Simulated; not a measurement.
# How long does r²SCAN take for C3H8AlLi?

C3H8AlLi has 13 atoms, and is taken here as neutral and with spin multiplicity 1. A run at the r²SCAN-D4/def2-SVP level (109 basis functions) finished in 2.2 s, on 2 threads of an Arm Neoverse V2. Every run below took under ten seconds.

Neighbour distances include: Al–C 2.06 to 2.11 Å, Li–Al 2.64 Å, C–C 1.34 Å, Li–C 2.08 to 2.28 Å. Single points, run with an electronic-structure code. Each one ran with 2 threads of an Arm Neoverse V2.

| Method | Basis | Energy (hartree) | Wall time | Notes |
| --- | --- | --- | --- | --- |
| r²SCAN-D4 | def2-SVP (109 functions) | −368.78606 | 2.2 s | no search from other starts |
| HF | STO-3G (37 functions) | −363.16562 | 0.14 s |  |

No cost ratio is given, since the runs differ in settings.

The r²SCAN-D4/def2-SVP run was launched with `dft run input.yaml --threads 2 --pin off --max-ram 4350MiB --events-out events.jsonl --progress --plain --runs-dir runs`.

Times are wall-clock times, each measured once on a host shared with other jobs, which makes it rough. The program was a development build of December 2026, and later builds may differ in speed. Unless noted, its times include a search for a lower state from other starts. Results belong to these settings; their convergence is not shown here.
